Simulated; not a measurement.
# C4H10BClSi: results and run times by method

C4H10BClSi (SMILES ClB1CCC[SiH2]C1) has 17 atoms, and is taken here as neutral and with spin multiplicity 3, which need not be its ground state. A run at the PBE0/def2-SVPD level (231 basis functions) took 13 s, on 4 threads of an Arm Neoverse V2. Every run below took under a minute.

Neighbour distances include: B–Cl 1.78 Å, Si–C 1.91 Å, C–C 1.54 Å, B–C 1.55 to 1.58 Å. Single point, computed with an electronic-structure code. Settings: def2-SVPD (231 functions); unrestricted. PBE0 took 13 s on 4 threads of an Arm Neoverse V2. Result: energy −932.02206 hartree.

Another geometry was used too. Neighbour distances include: B–Cl 1.72 Å, Si–C 1.91 to 1.92 Å, C–C 1.53 Å, B–C 1.56 to 1.59 Å. Single point, run with an electronic-structure code. Settings: def2-SVP (156 functions); unrestricted; no search from other starts. r²SCAN-D4 took 4.2 s on 4 threads of an Arm Neoverse V2. Result: energy −932.34377 hartree.

The PBE0/def2-SVPD run was launched with `dft run input.yaml --threads 4 --pin off --max-ram 7830MiB --events-out events.jsonl --progress --plain --runs-dir runs`.

Times are wall-clock times, each measured once on a host shared with other jobs, which makes it rough. The times of the program are those of a development build of December 2026. Unless noted, its times include a search for a lower state from other starts. Results belong to these settings; their convergence is not shown here.
